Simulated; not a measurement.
# CH2NaPSn at 2 levels of theory: results, times and hardware

CH2NaPSn has 6 atoms, and is taken here as neutral and with spin multiplicity 1. A run at the r²SCAN-D4/def2-SVP level (83 basis functions) took 1.6 s, on 2 threads of an Arm Neoverse V2.

Neighbour distances include: Na–Sn 2.89 Å, Sn–C 2.20 Å, C–P 1.57 Å, Sn–H 2.12 Å. Single points, run with an electronic-structure code. Each run used 2 threads of an Arm Neoverse V2.

| Method | Basis | Energy (hartree) | Wall time | Notes |
| --- | --- | --- | --- | --- |
| r²SCAN-D4 | def2-SVP (83 functions) | −756.99930 | 1.6 s | no search from other starts; core potential |
| HF | STO-3G (52 functions) | −6498.48042 | 0.40 s |  |

No ratio is drawn from the two times, since the runs differ in settings.

The r²SCAN-D4/def2-SVP run was launched with `dft run input.yaml --threads 2 --pin off --max-ram 4350MiB --events-out events.jsonl --progress --plain --runs-dir runs`.

Times are wall-clock times, each measured once on a shared host, where other jobs can slow it. The times of the program are those of a development build of December 2026. Unless noted, its times include a search for a lower state from other starts. The results hold for the settings shown, and need not be converged.
